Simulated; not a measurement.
# Timings for C5H12AlB: HF and r²SCAN

C5H12AlB (SMILES BC1C[CH2][AlH][CH2]C1) has 19 atoms, and is taken here as neutral and with spin multiplicity 1. A run at the r²SCAN-D4/def2-SVP level (162 basis functions) finished in 2.9 s, on 4 threads of an Arm Neoverse V1. Every run below took under ten seconds.

Neighbour distances include: Al–C 2.00 Å, C–C 1.54 to 1.56 Å, B–C 1.57 Å, Al–H 1.54 Å. Single points, run with an electronic-structure code. Each one ran with 4 threads of an Arm Neoverse V1.
- r²SCAN-D4 (def2-SVP, 162 functions; no search from other starts): 2.9 s; energy −464.57996 hartree
- HF (STO-3G, 51 functions): 0.24 s; energy −457.43420 hartree

No cost ratio is given, since the runs differ in settings.

The r²SCAN-D4/def2-SVP run was launched with `dft run input.yaml --threads 4 --pin off --max-ram 7830MiB --events-out events.jsonl --progress --plain --runs-dir runs`.

Each time is the wall time of a single run on a shared host, where other jobs can slow it. The program was a development build of December 2026, and later builds may differ in speed. Unless noted, its times include a search for a lower state from other starts. The results hold for the settings shown, and need not be converged.
